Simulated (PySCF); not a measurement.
# Si3H6OClF: results and run times by method

Si3H6OClF (SMILES F[Si]([SiH3])(Cl)O[SiH3]) has 12 atoms, and is taken here as neutral and with spin multiplicity 1. An NMR calculation at the PBE0/pcSseg-2 level (328 basis functions) needed 59 s in PySCF, on 1 thread of an Arm Neoverse V2.

Neighbour distances include: Si–Cl 2.06 Å, Si–Si 2.32 Å, Si–F 1.62 Å, Si–O 1.63 to 1.67 Å. NMR calculation with field gradients, run with PySCF 2.14.0 (with in-house routines). Settings: pcSseg-2 (328 functions); density fitting. PBE0 took 59 s on 1 thread of an Arm Neoverse V2. Result: mean H shielding 26.91 ppm, HOMO–LUMO gap 8.33 eV.

Another geometry was used too. Neighbour distances include: Si–Cl 2.06 Å, Si–Si 2.27 Å, Si–F 1.56 Å, Si–O 1.56 to 1.64 Å. TDDFT calculation with polarisability, computed with PySCF 2.14.0 (with in-house routines). Settings: def2-SVPD (193 functions); density fitting. CAM-B3LYP (5 singlets and 2 triplets) took 23 s on 1 thread of an Arm Neoverse V2. Result: lowest singlet excitation 6.01 eV, HOMO–LUMO gap 9.20 eV.

Times are wall-clock times, each measured once on a shared host, where other jobs can slow it. Results belong to these settings; their convergence is not shown here.
